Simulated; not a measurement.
# How long does r²SCAN take for CH5BeNaSn?

CH5BeNaSn has 9 atoms, and is taken here as neutral and with spin multiplicity 1. A run at the r²SCAN-D4/def2-SVP level (89 basis functions) needed 0.94 s, on 2 threads of an Intel Xeon 6975P-C (Granite Rapids). Every run below took under ten seconds.

Neighbour distances include: Na–Sn 3.33 Å, Sn–C 2.26 Å, Be–Sn 2.41 Å, Na–Be 2.75 Å. Single points, run with an electronic-structure code. Hardware for each run: 2 threads of an Intel Xeon 6975P-C (Granite Rapids).

| Method | Basis | Energy (hartree) | Wall time | Notes |
| --- | --- | --- | --- | --- |
| r²SCAN-D4 | def2-SVP (89 functions) | −432.29618 | 0.94 s | no search from other starts; core potential |
| HF | STO-3G (51 functions) | −6177.82726 | 0.30 s |  |

No cost ratio is given, since the runs differ in settings.

The r²SCAN-D4/def2-SVP run was launched with `dft run input.yaml --threads 2 --pin off --max-ram 4350MiB --events-out events.jsonl --progress --plain --runs-dir runs`.

Times are wall-clock times, each measured once on a host shared with other jobs, which makes it rough. The program was a development build of December 2026, and later builds may differ in speed. Unless noted, its times include a search for a lower state from other starts. Results belong to these settings; their convergence is not shown here.
